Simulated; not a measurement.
# SiH3SCl: results and run times by method

SiH3SCl (SMILES Cl.[SiH]S) has 6 atoms, and is taken here as neutral and with spin multiplicity 1. A run at the CCSD(T)/aug-cc-pVDZ level (108 basis functions) took 19 s, on 1 thread of an Intel Xeon at 2.5 GHz (Skylake/Cascade Lake). Every run below took under a minute.

Neighbour distances: Si–S 2.19 Å, Cl–H 1.30 Å, S–H 1.33 Å, Si–H 1.48 Å. No bond of normal length joins SiH2S and HCl, which come within 2.21 Å. Single points, run with an electronic-structure code. Settings: aug-cc-pVDZ (108 functions). Hardware for each run: 1 thread of an Intel Xeon at 2.5 GHz (Skylake/Cascade Lake).

| Method | Energy (hartree) | Correlation energy (hartree) | Wall time | Notes |
| --- | --- | --- | --- | --- |
| PBE | −1149.16759 | – | 5.7 s |  |
| SVWN5 | −1145.64329 | – | 4.2 s |  |
| r²SCAN-D4 | −1149.59182 | – | 8.7 s |  |
| B3LYP-D3(BJ) | −1149.74654 | – | 6.9 s |  |
| revPBE0 | −1149.49130 | – | 5.7 s |  |
| ωB97X | −1149.66651 | – | 16 s |  |
| CCSD(T) | −1148.16814 | −0.46312 | 19 s | 15 frozen orbitals |

With matching settings and hardware, r²SCAN-D4 took about 1.5 times as long as PBE, and B3LYP-D3(BJ) about 1.2 times. No ratio to PBE is drawn for CCSD(T), since the runs differ in settings.

The CCSD(T) run was launched with `dft run molecule.yaml --threads 1 --pin off --max-ram 2610MiB --events-out events.jsonl --progress --plain --runs-dir runs`.

Times are wall-clock times, each measured once on a host shared with other jobs, which makes it rough. The program was a development build of December 2026, and later builds may differ in speed. Unless noted, its times include a search for a lower state from other starts. Results belong to these settings; their convergence is not shown here.
